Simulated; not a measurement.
# What r²SCAN and HSE06 cost for Al32BiN31

The system is a supercell of composition Al32BiN31. A run at the HSE06 level (64 atoms, 1×1×1 shifted k mesh) took 1.7 min, on 7 threads of an Arm Neoverse V2. Every run below took under five minutes.

Cell: 64 atoms, edges of 8.755 Å, angles of 90°, 10.49 Å³ per atom. Single points with forces, populations and analysis of states, run with an electronic-structure code. Settings: a 1×1×1 shifted k mesh; no spin polarisation; symmetry off. Each run used 7 threads of an Arm Neoverse V2.
- r²SCAN (plane waves to 500 eV with PAW): 19 s; gap 2.28 eV, largest force 0.252 eV/Å
- HSE06 (plane waves to 420 eV with PAW): 1.7 min; gap 2.78 eV, largest force 0.196 eV/Å

No cost ratio is given, since the runs differ in settings.

The HSE06 run was launched with `dft run in.yaml --threads 7 --pin off --max-ram 13300MiB --runs-dir r --events-out ev --progress --plain`.

Times are wall-clock times, each measured once on a shared host, where other jobs can slow it. The times of the program are those of a development build of December 2026. Gaps lie between the cell's highest filled and lowest empty level on the k mesh. The 1×1×1 mesh is coarse, and a denser one would cost more. The results hold for the settings shown, and need not be converged.
